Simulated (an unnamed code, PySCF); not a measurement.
How long does PBE0 take for C3H5FOS?

C3H5FOS (SMILES O=S1CC(F)C1) has 11 atoms, and is taken here as neutral and with spin multiplicity 1. An NMR calculation at the PBE0/def2-TZVP level (222 basis functions) took 27 s in PySCF, on 1 thread of an Arm Neoverse V2.

Neighbour distances include: S–O 1.45 Å, C–S 1.87 Å, C–F 1.38 Å, C–C 1.52 Å. NMR calculations, run with PySCF 2.14.0 (with in-house routines). Settings: density fitting.

Method     Basis                      Mean C shielding (ppm)  Mean H shielding (ppm)  HOMO–LUMO gap (eV)  Wall time  Hardware                                               Notes
LDA        cc-pVDZ (113 functions)    126.0                   27.66                   4.61                12 s       1 thread, Intel Xeon Platinum 8488C (Sapphire Rapids)  also field gradients and a triplet excitation
CAM-B3LYP  pcSseg-1 (134 functions)   112.5                   27.98                   9.46                16 s       1 thread, Intel Xeon Platinum 8488C (Sapphire Rapids)
PBE0       def2-TZVP (222 functions)  118.5                   28.20                   6.95                27 s       1 thread, Arm Neoverse V2                              also field gradients

No ratio to LDA/cc-pVDZ is drawn for CAM-B3LYP/pcSseg-1 or PBE0/def2-TZVP, since the runs differ in hardware or settings.

Neighbour distances include: S–O 1.45 Å, C–S 1.87 Å, C–F 1.38 Å, C–C 1.52 Å. Single point, run with the unnamed code. Settings: def2-SVP (113 functions); no search from other starts. r²SCAN-D4 result: energy −689.98329 hartree.

The r²SCAN-D4/def2-SVP run was launched with:
    dft run input.yaml --threads 2 --pin off --max-ram 4350MiB --events-out events.jsonl --progress --plain --runs-dir runs

Times are wall-clock times, each measured once on a host shared with other jobs, which makes it rough. The unnamed code was a development build of December 2026. Results belong to these settings; their convergence is not shown here.
